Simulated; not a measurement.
# Al3As3: results and run times by method

Al3As3 has 6 atoms, and is taken here with a charge of −1 and with spin multiplicity 4, which need not be its ground state. A run at the MP2/def2-TZVPD level (291 basis functions) finished in 31 s, on 4 threads of an Arm Neoverse V2, building on an earlier run. Every run below took under a minute.

Neighbour distances: Al–As 2.33 to 2.42 Å, Al–Al 2.92 to 3.01 Å. Single points, computed with an electronic-structure code. Settings: unrestricted; no search from other starts. Hardware for each run: 4 threads of an Arm Neoverse V2.

| Method | Basis | Energy (hartree) | Correlation energy (hartree) | Wall time | Notes |
| --- | --- | --- | --- | --- | --- |
| PBE-D4 | def2-TZVPD (291 functions) | −7433.72682 | – | 12 s | started from an earlier run |
| r²SCAN-D4 | def2-TZVPD (291 functions) | −7435.01559 | – | 32 s | started from an earlier run |
| HF | 6-31G (120 functions) | −7427.31514 | – | 5.5 s |  |
| B3LYP-D4 | 6-31G (120 functions) | −7434.09322 | – | 5.5 s |  |
| PBE0-D4 | def2-TZVPD (291 functions) | −7433.96999 | – | 23 s | started from an earlier run |
| MP2 | def2-TZVPD (291 functions) | −7429.47492 | −0.97753 | 31 s | 42 frozen orbitals; started from an earlier run |

On like hardware and at like settings, B3LYP-D4/6-31G took about as long as HF/6-31G. No ratio to HF/6-31G is drawn for PBE0-D4/def2-TZVPD or MP2/def2-TZVPD, since the runs differ in settings.

The MP2/def2-TZVPD run was launched with `dft run in.yaml --threads 4 --pin off --events-out ev --progress --plain --max-ram 4787MiB`.

Times are wall-clock times, each measured once on a host shared with other jobs, which makes it rough. The times of the program are those of a development build of December 2026. The results hold for the settings shown, and need not be converged.
